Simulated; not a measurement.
What PBE and CCSD(T) cost for W2Si2

W2Si2 has 4 atoms, and is taken here with a charge of −1 and with spin multiplicity 4, which need not be its ground state. A run at the CCSD(T)/def2-SVPD level (118 basis functions) took 78 s, on 4 threads of an Arm Neoverse V1, building on an earlier run.

Neighbour distances: W–W 2.29 Å, W–Si 2.34 to 2.70 Å, Si–Si 2.50 Å. Single points, computed with an electronic-structure code. Settings: unrestricted; no search from other starts; core potential; started from an earlier run. Hardware for each run: 4 threads of an Arm Neoverse V1.

Method      Basis                       Energy (hartree)  Correlation energy (hartree)  Wall time  Notes
LDA         def2-TZVPD (172 functions)  −710.64834        –                             2.6 s
PBE-D4      def2-TZVPD (172 functions)  −712.95080        –                             6.0 s
r²SCAN-D4   def2-TZVPD (172 functions)  −713.14694        –                             38 s
HF          def2-TZVPD (172 functions)  −710.53172        –                             9.5 s
PBE0-D4     def2-TZVPD (172 functions)  −712.86485        –                             13 s
r²SCAN0-D4  def2-TZVPD (172 functions)  −713.00446        –                             44 s
ωB97M-V     def2-TZVPD (172 functions)  −712.86213        –                             78 s
MP2         def2-TZVPD (172 functions)  −711.49134        −0.95961                      5.5 s      10 frozen orbitals
RPA@PBE     def2-TZVPD (172 functions)  −711.87401        −1.46548                      10 s       10 frozen orbitals
CCSD(T)     def2-SVPD (118 functions)   −711.18483        −0.87769                      78 s       10 frozen orbitals

No ratio to PBE-D4/def2-TZVPD is drawn for the higher levels, because of different settings or a start from an earlier run. The highest filled level lies above zero in at least one run, where the extra charge is then held only by the finite basis. ⟨S²⟩ of the unrestricted determinant reaches 5.98, against 3.75 for a pure spin state. The T1 diagnostic reaches 0.088, so coupled cluster is less dependable here than usual.

The CCSD(T)/def2-SVPD run was launched with:
    dft run in.yaml --threads 4 --pin off --events-out ev --progress --plain --max-ram 3916MiB

Times are wall-clock times, each measured once on a host shared with other jobs, which makes it rough. The program was a development build of December 2026, and later builds may differ in speed. The results hold for the settings shown, and need not be converged.
